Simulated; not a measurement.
P7S2 at 7 levels of theory: results, times and hardware

P7S2 has 9 atoms, and is taken here with a charge of +1 and with spin multiplicity 1. A run at the CCSD(T)/def2-SVP level (162 basis functions) needed 32 s, on 4 threads of an Arm Neoverse V1, building on an earlier run. Every run below took under a minute.

Neighbour distances: P–S 2.08 to 2.23 Å, P–P 2.06 to 2.26 Å. Single points, run with an electronic-structure code. Settings: no search from other starts; started from an earlier run. Each one ran with 4 threads of an Arm Neoverse V1.

Method     Basis                      Energy (hartree)  Correlation energy (hartree)  HOMO–LUMO gap (eV)  Wall time  Notes
PBE-D4     def2-TZVP (333 functions)  −3184.42890       –                             1.65                8.5 s      also forces
r²SCAN-D4  def2-TZVP (333 functions)  −3185.57485       –                             1.84                15 s
B3LYP-D4   def2-TZVP (333 functions)  −3185.96870       –                             2.93                18 s
HSE06-D4   def2-TZVP (333 functions)  −3184.58437       –                             2.50                18 s
PBE0-D4    def2-TZVP (333 functions)  −3184.64424       –                             3.24                19 s
MP2        def2-TZVP (333 functions)  −3181.43860       −1.33647                      –                   19 s       45 frozen orbitals
CCSD(T)    def2-SVP (162 functions)   −3180.15295       −1.18705                      –                   32 s       45 frozen orbitals

No ratio to PBE-D4/def2-TZVP is drawn for the higher levels, since the runs differ in settings.

The CCSD(T)/def2-SVP run was launched with:
    dft run in.yaml --threads 4 --pin off --events-out ev --progress --plain --max-ram 4787MiB

Each time is the wall time of a single run on a host shared with other jobs, which makes it rough. The times of the program are those of a development build of December 2026. The results hold for the settings shown, and need not be converged.
